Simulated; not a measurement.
# How long does r²SCAN take for CH6BNSe?

CH6BNSe (SMILES C[B-]([NH3+])=[Se]) has 10 atoms, and is taken here as neutral and with spin multiplicity 1. A run at the r²SCAN-D4/def2-SVP level (104 basis functions) finished in 1.9 s, on 2 threads of an Arm Neoverse V1. Every run below took under ten seconds.

Neighbour distances include: B–Se 1.80 Å, B–N 1.64 Å, B–C 1.58 Å, N–H 1.02 Å. Single points, computed with an electronic-structure code. Each one ran with 2 threads of an Arm Neoverse V1.
- r²SCAN-D4 (def2-SVP, 104 functions; no search from other starts): 1.9 s; energy −2522.45387 hartree
- HF (STO-3G, 39 functions): 0.20 s; energy −2492.57827 hartree

No cost ratio is given, since the runs differ in settings.

The r²SCAN-D4/def2-SVP run was launched with `dft run input.yaml --threads 2 --pin off --max-ram 4350MiB --events-out events.jsonl --progress --plain --runs-dir runs`.

Times are wall-clock times, each measured once on a shared host, where other jobs can slow it. The times of the program are those of a development build of December 2026. Unless noted, its times include a search for a lower state from other starts. The results hold for the settings shown, and need not be converged.
